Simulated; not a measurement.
# C2H4OS at 11 levels of theory: results, times and hardware

C2H4OS (SMILES COC=S) has 8 atoms, and is taken here as neutral and with spin multiplicity 1. A run at the CCSD(T)/def2-TZVPP level (191 basis functions) needed 34 s, on 2 threads of an Intel Xeon Platinum 8488C (Sapphire Rapids). Every run below took under a minute.

Neighbour distances: C–S 1.61 Å, C–O 1.32 to 1.43 Å, C–H 1.09 to 1.10 Å. Single points, run with an electronic-structure code. Hardware for each run: 2 threads of an Intel Xeon Platinum 8488C (Sapphire Rapids).

| Method | Basis | Energy (hartree) | Correlation energy (hartree) | HOMO–LUMO gap (eV) | Dipole (D) | Wall time | Notes |
| --- | --- | --- | --- | --- | --- | --- | --- |
| LDA | def2-TZVPP (191 functions) | −549.44186 | – | 2.82 | – | 1.0 s |  |
| revPBE-D4 | def2-TZVPP (191 functions) | −551.98163 | – | 2.92 | – | 1.5 s |  |
| B97M-V | def2-TZVPP (191 functions) | −551.95592 | – | 3.37 | – | 4.9 s |  |
| r²SCAN-D4 | def2-TZVPP (191 functions) | −551.96887 | – | 3.26 | 4.14 | 2.9 s | also forces |
| HSE06-D4 | def2-TZVPP (191 functions) | −551.75187 | – | 4.25 | – | 2.1 s |  |
| PBE0-D4 | def2-TZVPP (191 functions) | −551.76726 | – | 5.04 | – | 2.1 s |  |
| r²SCANh-D4 | def2-TZVPP (191 functions) | −551.95709 | – | 4.06 | – | 3.2 s |  |
| PBE-QIDH | def2-TZVPP (191 functions) | −551.65187 | – | – | – | 3.8 s | 8 frozen orbitals |
| MP2 | def2-QZVPP (361 functions) | −551.31134 | −0.79415 | – | – | 14 s | 8 frozen orbitals |
| RPA@PBE | def2-TZVPP (191 functions) | −551.64853 | −1.20049 | – | – | 3.4 s | 8 frozen orbitals |
| CCSD(T) | def2-TZVPP (191 functions) | −551.30419 | −0.80547 | – | – | 34 s | 8 frozen orbitals |

At the same numerical settings on the same kind of machine, PBE-QIDH/def2-TZVPP took about 3.8 times as long as LDA/def2-TZVPP, RPA@PBE/def2-TZVPP about 3.4 times and CCSD(T)/def2-TZVPP about 34 times. No ratio to LDA/def2-TZVPP is drawn for r²SCAN-D4/def2-TZVPP or MP2/def2-QZVPP, since the runs differ in settings.

The CCSD(T)/def2-TZVPP run was launched with `dft run in.yaml --threads 2 --pin off --events-out ev --progress --plain --max-ram 4352MiB`.

Times are wall-clock times, each measured once on a shared host, where other jobs can slow it. The times of the program are those of a development build of December 2026. Unless noted, its times include a search for a lower state from other starts. Results belong to these settings; their convergence is not shown here.
